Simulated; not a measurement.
# The cost of calculations on AlSiTe3

The system is a crystal of composition AlSiTe3. A relaxation of cell and atoms at the r²SCAN+rVV10 level (10 atoms, 4×4×4 k mesh) finished in 85 s, on 4 threads of an Intel Xeon Platinum 8488C (Sapphire Rapids).

Starting cell: 10 atoms, space group R-3, edges of 7.503 Å, angles of 54.9°, 26.31 Å³ per atom. Relaxation of cell and atoms, computed with an electronic-structure code. Further output: fields on a grid. Settings: plane waves to 500 eV with PAW; a 4×4×4 k mesh; no spin polarisation. r²SCAN+rVV10 took 85 s on 4 threads of an Intel Xeon Platinum 8488C (Sapphire Rapids). Result: relaxed volume 26.74 Å³/atom, no gap.

Starting cell: 10 atoms, space group R-3, edges of 8.017 Å, angles of 53°, 30.49 Å³ per atom. Relaxation of cell and atoms, computed with an electronic-structure code. Settings: plane waves to 420 eV with PAW; a 4×4×4 k mesh; no spin polarisation. PBEsol took 28 s on 4 threads of an Intel Xeon Platinum 8488C (Sapphire Rapids). Result: relaxed volume 26.31 Å³/atom, no gap.

The r²SCAN+rVV10 run was launched with `dft run input.yaml --threads 4 --pin off --max-ram 4608MiB --backend cpu --events-out ev --progress --plain --runs-dir out`.

Times are wall-clock times, each measured once on a host shared with other jobs, which makes it rough. The times of the program are those of a development build of December 2026. The results hold for the settings shown, and need not be converged.
